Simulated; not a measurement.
# How long does PBE0 take for Be2H2O2Cl2?

Be2H2O2Cl2 has 8 atoms, and is taken here as neutral and with spin multiplicity 3, which need not be its ground state. A run at the PBE0-D4/def2-TZVP level (186 basis functions) took 15 s, on 2 threads of an Intel Xeon Platinum 8488C (Sapphire Rapids). Every run below took under a minute.

Neighbour distances: Be–Cl 1.86 Å, Be–O 1.60 Å, Be–Be 2.27 Å, O–H 0.96 Å. Single points, computed with an electronic-structure code. Settings: def2-TZVP (186 functions); unrestricted; no search from other starts. Each one ran with 2 threads of an Intel Xeon Platinum 8488C (Sapphire Rapids).
- PBE-D4 (started from an earlier run): 12 s; energy −1101.16085 hartree
- r²SCAN-D4 (started from an earlier run): 27 s; energy −1101.59541 hartree
- PBE0-D4: 15 s; energy −1101.22052 hartree

No ratio to PBE-D4 is drawn for r²SCAN-D4 or PBE0-D4, because of different settings or a start from an earlier run.

The PBE0-D4 run was launched with `dft run in.yaml --threads 2 --pin off --events-out ev --progress --plain --max-ram 4352MiB`.

Each time is the wall time of a single run on a shared host, where other jobs can slow it. The program was a development build of December 2026, and later builds may differ in speed. The results hold for the settings shown, and need not be converged.
